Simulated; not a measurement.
# In5P4H16: results and run times by method

In5P4H16 has 25 atoms, and is taken here with a charge of −1 and with spin multiplicity 3, which need not be its ground state. A run at the PBE0-D4/def2-TZVP level (494 basis functions) finished in 21 s, on one NVIDIA H100 GPU and 2 threads of an AMD EPYC 7R13 (Zen 3). Every run below took under a minute.

Neighbour distances: In–P 2.59 to 2.66 Å, In–H 1.75 to 1.76 Å, P–H 1.43 to 1.44 Å. Single points, computed with an electronic-structure code. Settings: no search from other starts; core potential. Hardware for each run: one NVIDIA H100 GPU and 2 threads of an AMD EPYC 7R13 (Zen 3).
- PBE-D4 (def2-TZVP, 494 functions; unrestricted; density fitting; started from an earlier run): 17 s; energy −2325.12894 hartree
- PBE0-D4 (def2-TZVP, 494 functions; unrestricted; density fitting): 21 s; energy −2325.24814 hartree
- ωB97X-V (def2-SVPD, 384 functions; restricted open-shell; also forces): 45 s; energy −2324.91816 hartree

No ratio to PBE-D4/def2-TZVP is drawn for PBE0-D4/def2-TZVP or ωB97X-V/def2-SVPD, since the runs differ in settings. The highest filled level lies above zero in at least one run, where the extra charge is then held only by the finite basis.

The PBE0-D4/def2-TZVP run was launched with `dft run in.yaml --threads 2 --pin off --events-out ev --progress --plain --max-ram 32768MiB --backend cuda --devices 0, --max-vram 18GiB`.

Times are wall-clock times, each measured once on a shared host, where other jobs can slow it. Other jobs may have used the GPU too. The program was a development build of December 2026, and later builds may differ in speed. The results hold for the settings shown, and need not be converged.
